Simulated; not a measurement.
# CH3BCl at 2 levels of theory: results, times and hardware

CH3BCl (SMILES C[B+]Cl) has 6 atoms, and is taken here with a charge of +1 and with spin multiplicity 3, which need not be its ground state. A run at the PBE0/def2-TZVPD level (147 basis functions) took 84 s, on 1 thread of an Arm Neoverse V2. Every run below took under five minutes.

Neighbour distances: B–Cl 1.63 Å, B–C 1.48 Å, C–H 1.12 Å. Single point, run with an electronic-structure code. Settings: def2-TZVPD (147 functions); unrestricted. PBE0 took 84 s on 1 thread of an Arm Neoverse V2. Result: energy −524.23523 hartree.

Another geometry was used too. Neighbour distances: B–Cl 1.55 Å, B–C 1.49 Å, C–H 1.10 Å. Single point, computed with an electronic-structure code. Settings: def2-SVP (61 functions); unrestricted; no search from other starts. r²SCAN-D4 took 14 s on 1 thread of an Arm Neoverse V2. Result: energy −524.15365 hartree.

The PBE0/def2-TZVPD run was launched with `dft run input.yaml --threads 1 --pin off --max-ram 2610MiB --events-out events.jsonl --progress --plain --runs-dir runs`.

Each time is the wall time of a single run on a shared host, where other jobs can slow it. The program was a development build of December 2026, and later builds may differ in speed. Unless noted, its times include a search for a lower state from other starts. Results belong to these settings; their convergence is not shown here.
